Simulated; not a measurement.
# The cost of calculations on TiGa63As64

The system is a supercell of composition TiGa63As64 with a charge of −1 per cell. A run at the HSE06 level (128 atoms, 1×1×1 shifted k mesh) needed 5.4 min, on one NVIDIA GB200 GPU and 8 threads of an Arm Neoverse V2.

Cell: 128 atoms, edges of 16.009 Å, angles of 60°, 22.67 Å³ per atom. Single point with forces, populations and analysis of states, computed with an electronic-structure code. Settings: plane waves to 420 eV with PAW; a 1×1×1 shifted k mesh; no spin polarisation; symmetry off. HSE06 took 5.4 min on one NVIDIA GB200 GPU and 8 threads of an Arm Neoverse V2. Result: largest force 0.397 eV/Å.

At one k point in this cell, the results of HSE06 may be off.

Starting cell: 128 atoms, edges of 16.009 Å, angles of 60°, 22.67 Å³ per atom. Its atoms' positions may differ from those above. Relaxation of the atoms, computed with an electronic-structure code. Further output: populations. Settings: plane waves to 420 eV with PAW; a 1×1×1 shifted k mesh; no spin polarisation; symmetry off. PBEsol took 12 s on one NVIDIA GB200 GPU and 8 threads of an Arm Neoverse V2. Result: no gap.

The HSE06 run was launched with `dft run in.yaml --threads 8 --pin off --max-ram 118750MiB --runs-dir r --events-out ev --progress --plain --backend cuda --devices 0, --max-vram 170GiB`.

Each time is the wall time of a single run on a shared host, where other jobs can slow it. Other jobs may have used the GPU too. The times of the program are those of a development build of December 2026. The 1×1×1 mesh is coarse, and a denser one would cost more. The results hold for the settings shown, and need not be converged.
